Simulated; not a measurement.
# C5H6O3Si: results and run times by method

C5H6O3Si (SMILES C#CC(=C)O[SiH2]OC=O) has 15 atoms, and is taken here as neutral and with spin multiplicity 1. A run at the r²SCAN-D4/def2-SVP level (160 basis functions) finished in 2.2 s, on 4 threads of an Arm Neoverse V2. Every run below took under ten seconds.

Neighbour distances include: Si–O 1.61 to 1.66 Å, C–O 1.19 to 1.36 Å, C–C 1.20 to 1.42 Å, Si–H 1.46 Å. Single points, run with an electronic-structure code. Each run used 4 threads of an Arm Neoverse V2.
- r²SCAN-D4 (def2-SVP, 160 functions; no search from other starts): 2.2 s; energy −708.62408 hartree
- HF (STO-3G, 55 functions): 0.22 s; energy −697.54708 hartree

No cost ratio is given, since the runs differ in settings.

The r²SCAN-D4/def2-SVP run was launched with `dft run input.yaml --threads 4 --pin off --max-ram 7830MiB --events-out events.jsonl --progress --plain --runs-dir runs`.

Each time is the wall time of a single run on a host shared with other jobs, which makes it rough. The program was a development build of December 2026, and later builds may differ in speed. Unless noted, its times include a search for a lower state from other starts. The results hold for the settings shown, and need not be converged.
